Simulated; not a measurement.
# C5H15N3Sn at 3 levels of theory: results, times and hardware

C5H15N3Sn has 24 atoms, and is taken here as neutral and with spin multiplicity 3, which need not be its ground state. A run at the PBE0-D4/def2-TZVP level (388 basis functions) took 43 s, on 4 threads of an Intel Xeon Platinum 8259CL (Cascade Lake). Every run below took under a minute.

Neighbour distances include: Sn–N 2.06 to 2.07 Å, Sn–C 2.14 Å, C–N 1.45 to 1.46 Å, C–C 1.35 Å. Single points, computed with an electronic-structure code. Settings: def2-TZVP (388 functions); unrestricted; no search from other starts; core potential. Each one ran with 4 threads of an Intel Xeon Platinum 8259CL (Cascade Lake).
- PBE-D4 (started from an earlier run): 35 s; energy −577.61338 hartree
- r²SCAN-D4 (started from an earlier run): 24 s; energy −577.93159 hartree
- PBE0-D4: 43 s; energy −577.64286 hartree

No ratio to PBE-D4 is drawn for r²SCAN-D4 or PBE0-D4, because of different settings or a start from an earlier run.

The PBE0-D4 run was launched with `dft run in.yaml --threads 4 --pin off --events-out ev --progress --plain --max-ram 6963MiB`.

Times are wall-clock times, each measured once on a shared host, where other jobs can slow it. The program was a development build of December 2026, and later builds may differ in speed. Results belong to these settings; their convergence is not shown here.
